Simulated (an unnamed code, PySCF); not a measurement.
# C4H5NS2: results and run times by method

C4H5NS2 (SMILES Nc1ccc(S)s1) has 12 atoms, and is taken here as neutral and with spin multiplicity 1. A run at the CCSD(T)/def2-SVP level (131 basis functions) finished in 39 s in the unnamed code, on 2 threads of an Arm Neoverse V1.

Neighbour distances include: C–S 1.73 to 1.75 Å, C–N 1.38 Å, C–C 1.37 to 1.42 Å, S–H 1.36 Å. Single points, computed with the unnamed code. Each one ran with 2 threads of an Arm Neoverse V1.
- MP2 (def2-TZVPP, 309 functions; 15 frozen orbitals): 18 s; energy −1005.16401 hartree, correlation energy −1.19419 hartree
- CCSD(T) (def2-SVP, 131 functions; 15 frozen orbitals): 39 s; energy −1004.49866 hartree, correlation energy −1.04383 hartree

No ratio is drawn from the two times, since the runs differ in settings.

Another geometry was used too. Neighbour distances include: C–S 1.74 to 1.76 Å, C–N 1.38 Å, C–C 1.36 to 1.42 Å, S–H 1.33 Å. NMR calculation, run with PySCF 2.14.0 (with in-house routines). Settings: pcSseg-1 (158 functions); density fitting; continuum solvent, tetrahydrofuran; BHandHLYP. Result: mean C shielding 54.6 ppm, mean H shielding 26.99 ppm, HOMO–LUMO gap 7.04 eV.

Neighbour distances include: C–S 1.74 to 1.76 Å, C–N 1.38 Å, C–C 1.36 to 1.42 Å, S–H 1.33 Å. Single point, computed with the unnamed code. Settings: def2-SVP (131 functions); no search from other starts. r²SCAN-D4 took 2.1 s on 4 threads of an Arm Neoverse V1. Result: energy −1005.97508 hartree.

The CCSD(T)/def2-SVP run was launched with `dft run input.yaml --threads 2 --pin off --max-ram 5220MiB --events-out events.jsonl --progress --plain --runs-dir runs`.

Each time is the wall time of a single run on a shared host, where other jobs can slow it. The times of the unnamed code are those of a development build of December 2026. Unless noted, its times include a search for a lower state from other starts. The results hold for the settings shown, and need not be converged.
